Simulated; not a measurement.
# What r²SCAN and B3LYP cost for C9H12

C9H12 (SMILES Cc1ccc(C)c(C)c1) has 21 atoms, and is taken here as neutral and with spin multiplicity 3, which need not be its ground state. A run at the B3LYP-D4/def2-TZVP level (351 basis functions) took 1.9 min, on 4 threads of an Arm Neoverse V1. Every run below took under five minutes.

Neighbour distances: C–C 1.39 to 1.50 Å, C–H 1.08 to 1.09 Å. Single point with forces, computed with an electronic-structure code. Settings: def2-TZVP (351 functions); unrestricted. B3LYP-D4 took 1.9 min on 4 threads of an Arm Neoverse V1. Result: energy −350.21030 hartree, dipole 0.47 D.

Another geometry was used too. Neighbour distances: C–C 1.38 to 1.50 Å, C–H 1.08 to 1.09 Å. Single point, run with an electronic-structure code. Settings: def2-SVP (186 functions); unrestricted; no search from other starts. r²SCAN-D4 took 9.0 s on 4 threads of an Arm Neoverse V1. Result: energy −349.58354 hartree.

The B3LYP-D4/def2-TZVP run was launched with `dft run input.yaml --threads 4 --pin off --max-ram 11264MiB --backend cpu --events-out ev --progress --plain --runs-dir out`.

Times are wall-clock times, each measured once on a shared host, where other jobs can slow it. The program was a development build of December 2026, and later builds may differ in speed. Unless noted, its times include a search for a lower state from other starts. The results hold for the settings shown, and need not be converged.
